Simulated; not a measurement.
Timings for CH4NS: HF and r²SCAN

CH4NS (SMILES C[N-]S) has 7 atoms, and is taken here with a charge of −1 and with spin multiplicity 1. A run at the r²SCAN-D4/def2-SVPD level (99 basis functions) needed 2.8 s, on 1 thread of an Arm Neoverse V1. Every run below took under ten seconds.

Neighbour distances: N–S 1.64 Å, C–N 1.43 Å, S–H 1.44 Å, C–H 1.10 to 1.12 Å. Single points, computed with an electronic-structure code. Each run used 1 thread of an Arm Neoverse V1.

Method     Basis                     Energy (hartree)  Wall time  Notes
r²SCAN-D4  def2-SVPD (99 functions)  −493.14637        2.8 s      no search from other starts
HF         STO-3G (23 functions)     −486.37328        0.10 s

No ratio is drawn from the two times, since the runs differ in settings.

The r²SCAN-D4/def2-SVPD run was launched with:
    dft run input.yaml --threads 1 --pin off --max-ram 2610MiB --events-out events.jsonl --progress --plain --runs-dir runs

Each time is the wall time of a single run on a shared host, where other jobs can slow it. The program was a development build of December 2026, and later builds may differ in speed. Unless noted, its times include a search for a lower state from other starts. The results hold for the settings shown, and need not be converged.
